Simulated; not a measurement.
# PuNi2 at 2 levels of theory: results, times and hardware

The system is a crystal of composition PuNi2. A run at the r²SCAN-D3(BJ)-ATM+U level (6 atoms, 8×8×8 k mesh) took 2.3 min, on 8 threads of an Arm Neoverse V1, building on an earlier run.

Cell: 6 atoms, space group Fd-3m, edges of 5.063 Å, angles of 60°, 15.29 Å³ per atom. Single points with forces and stress, run with an electronic-structure code. Settings: spin-polarised.

| Method | Basis | k mesh | Gap (eV) | Pressure (GPa) | Net moment (μB) | Wall time | Hardware | Notes |
| --- | --- | --- | --- | --- | --- | --- | --- | --- |
| PBE | PAW, 420 eV | 7×7×7 | none | −1.3 | 10.19 | 25 s | 2 threads, Arm Neoverse V1 |  |
| r²SCAN-D3(BJ)-ATM+U | PAW, 500 eV | 8×8×8 | none | −0.2 | 10.10 | 2.3 min | 8 threads, Arm Neoverse V1 | U = 2 eV on Pu; started from an earlier run; also populations |

No ratio is drawn from the two times, since the runs differ in hardware and settings.

The r²SCAN-D3(BJ)-ATM+U run was launched with `dft run input.yaml --threads 8 --pin off --max-ram 12288MiB --backend cpu --events-out ev --progress --plain --runs-dir out`.

Times are wall-clock times, each measured once on a host shared with other jobs, which makes it rough. The program was a development build of December 2026, and later builds may differ in speed. With spin, its times can include a search for a lower state. Some runs may not have reached the lowest state. The results hold for the settings shown, and need not be converged.
